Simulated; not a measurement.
The cost of calculations on C5H9NO2

C5H9NO2 (SMILES CCC(C=O)C(=N)O) has 17 atoms, and is taken here as neutral and with spin multiplicity 1. A run at the r²SCAN-D4/def2-SVP level (157 basis functions) finished in 7.5 s, on 2 threads of an Intel Xeon at 2.5 GHz (Skylake/Cascade Lake). Every run below took under ten seconds.

Neighbour distances include: C–O 1.20 to 1.34 Å, C–N 1.26 Å, C–C 1.51 to 1.54 Å, O–H 0.97 Å. Single points, computed with an electronic-structure code. Each one ran with 2 threads of an Intel Xeon at 2.5 GHz (Skylake/Cascade Lake).

Method     Basis                     Energy (hartree)  HOMO–LUMO gap (eV)  Wall time  Notes
r²SCAN-D4  def2-SVP (157 functions)  −400.61659        4.22                7.5 s      no search from other starts
HF         STO-3G (49 functions)     −393.63887        –                   1.1 s

No ratio is drawn from the two times, since the runs differ in settings.

The r²SCAN-D4/def2-SVP run was launched with:
    dft run input.yaml --threads 2 --pin off --max-ram 5220MiB --events-out events.jsonl --progress --plain --runs-dir runs

Times are wall-clock times, each measured once on a host shared with other jobs, which makes it rough. The times of the program are those of a development build of December 2026. Unless noted, its times include a search for a lower state from other starts. Results belong to these settings; their convergence is not shown here.
